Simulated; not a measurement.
# What PBE and RPA@PBE cost for Mg4Te3

Mg4Te3 has 7 atoms, and is taken here with a charge of +1 and with spin multiplicity 2. A run at the RPA@PBE/def2-TZVP level (278 basis functions) needed 38 s, on 4 threads of an Arm Neoverse V1, building on an earlier run. Every run below took under a minute.

Neighbour distances: Mg–Te 2.73 to 2.85 Å, Mg–Mg 3.13 to 3.24 Å. Single points, run with an electronic-structure code. Settings: def2-TZVP (278 functions); unrestricted; no search from other starts; core potential; started from an earlier run. Each run used 4 threads of an Arm Neoverse V1.

| Method | Energy (hartree) | Correlation energy (hartree) | Wall time | Notes |
| --- | --- | --- | --- | --- |
| LDA | −1599.57702 | – | 5.5 s |  |
| PBE-D4 | −1603.99446 | – | 11 s |  |
| r²SCAN-D4 | −1604.71685 | – | 27 s |  |
| PBE0-D4 | −1604.12809 | – | 23 s |  |
| MP2 | −1601.71197 | −2.14112 | 28 s | 16 frozen orbitals |
| RPA@PBE | −1602.37458 | −2.87843 | 38 s | 16 frozen orbitals |

No ratio to PBE-D4 is drawn for the higher levels, because of a start from an earlier run.

The RPA@PBE run was launched with `dft run in.yaml --threads 4 --pin off --events-out ev --progress --plain --max-ram 4787MiB`.

Times are wall-clock times, each measured once on a host shared with other jobs, which makes it rough. The times of the program are those of a development build of December 2026. Results belong to these settings; their convergence is not shown here.
